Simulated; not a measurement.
# How long does RPA@PBE take for CuAl2?

CuAl2 has 3 atoms, and is taken here as neutral and with spin multiplicity 2. A run at the RPA@PBE/def2-TZVP level (119 basis functions) took 3.4 s, on 2 threads of an Arm Neoverse V2, building on an earlier run. Every run below took under a minute.

Neighbour distances: Cu–Al 2.44 Å, Al–Al 2.50 Å. Single points, run with an electronic-structure code. Settings: unrestricted; no search from other starts. Each run used 2 threads of an Arm Neoverse V2.

| Method | Basis | Energy (hartree) | Correlation energy (hartree) | Wall time | Notes |
| --- | --- | --- | --- | --- | --- |
| PBE-D4 | def2-TZVP (119 functions) | −2124.87267 | – | 2.4 s | started from an earlier run |
| revPBE-D4 | def2-TZVP (119 functions) | −2125.18432 | – | 2.4 s | started from an earlier run |
| r²SCAN-D4 | def2-TZVP (119 functions) | −2125.29956 | – | 7.5 s | started from an earlier run |
| HF | 6-31G (53 functions) | −2122.33173 | – | 0.60 s |  |
| BHLYP-D4 | def2-TZVP (119 functions) | −2125.29130 | – | 9.0 s | started from an earlier run |
| LC-ωPBE | def2-TZVP (119 functions) | −2124.93940 | – | 8.0 s | started from an earlier run |
| r²SCANh-D4 | def2-TZVP (119 functions) | −2125.26902 | – | 17 s | started from an earlier run |
| B2PLYP | def2-TZVP (119 functions) | −2124.82397 | – | 9.5 s | 19 frozen orbitals; started from an earlier run |
| MP2 | def2-TZVP (119 functions) | −2123.25955 | −0.53544 | 2.0 s | 19 frozen orbitals; started from an earlier run |
| RPA@PBE | def2-TZVP (119 functions) | −2123.44179 | −0.80421 | 3.4 s | 19 frozen orbitals; started from an earlier run |

No ratio to PBE-D4/def2-TZVP is drawn for the higher levels, because of a start from an earlier run. ⟨S²⟩ of the unrestricted determinant reaches 1.73, against 0.75 for a pure spin state.

The RPA@PBE/def2-TZVP run was launched with `dft run in.yaml --threads 2 --pin off --events-out ev --progress --plain --max-ram 4352MiB`.

Times are wall-clock times, each measured once on a shared host, where other jobs can slow it. The times of the program are those of a development build of December 2026. Results belong to these settings; their convergence is not shown here.
